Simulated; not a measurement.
# The cost of calculations on ZnSb

The system is a crystal of composition ZnSb. A run at the HSE06 level (16 atoms, 2×2×2 k mesh) finished in 2.1 min, on one NVIDIA H100 GPU and 2 threads of an AMD EPYC 7R13 (Zen 3). Every run below took under five minutes.

Cell: 16 atoms, space group Pbca, edges of 6.224, 7.726 and 8.138 Å, angles of 90°, 24.46 Å³ per atom. Single points with forces, stress and bands on a path, run with an electronic-structure code. Settings: no spin polarisation. Each one ran with one NVIDIA H100 GPU and 2 threads of an AMD EPYC 7R13 (Zen 3).
- PBE (plane waves to 420 eV with PAW; 4×4×4 mesh): 17 s; gap 0.44 eV, pressure 1.7 GPa, largest force 0.137 eV/Å
- r²SCAN (plane waves to 500 eV with PAW; 4×4×4 mesh): 19 s; gap 0.64 eV, pressure 0.0 GPa, largest force 0.003 eV/Å
- HSE06 (plane waves to 420 eV with PAW; 2×2×2 mesh): 2.1 min; gap 0.95 eV, pressure 0.9 GPa, largest force 0.191 eV/Å

No ratio to PBE is drawn for r²SCAN or HSE06, since the runs differ in settings.

Starting cell: 16 atoms, space group Pbca, edges of 6.223, 7.734 and 8.140 Å, angles of 90°, 24.48 Å³ per atom. Relaxations of cell and atoms, run with an electronic-structure code. Further output: fields on a grid. Settings: no spin polarisation.
- PBE (plane waves to 420 eV with PAW (an earlier set); 6×6×6 mesh): 3.6 min on 8 threads of an Intel Xeon Platinum 8488C (Sapphire Rapids); relaxed volume 25.22 Å³/atom, gap 0.17 eV
- r²SCAN (plane waves to 500 eV with PAW (an earlier set); 6×4×4 mesh): 3.9 min on 8 threads of an Arm Neoverse V2; relaxed volume 24.47 Å³/atom, gap 0.67 eV

No ratio is drawn from the two times, since the runs differ in hardware and settings.

The r²SCAN (relaxation) run was launched with `dft run input.yaml --threads 8 --pin off --max-ram 22528MiB --backend cpu --events-out ev --progress --plain --runs-dir out`.

Times are wall-clock times, each measured once on a shared host, where other jobs can slow it. Other jobs may have used the GPU too. The program was a development build of December 2026, and later builds may differ in speed. Gaps are read on the k mesh, which can miss the band edges. The results hold for the settings shown, and need not be converged.
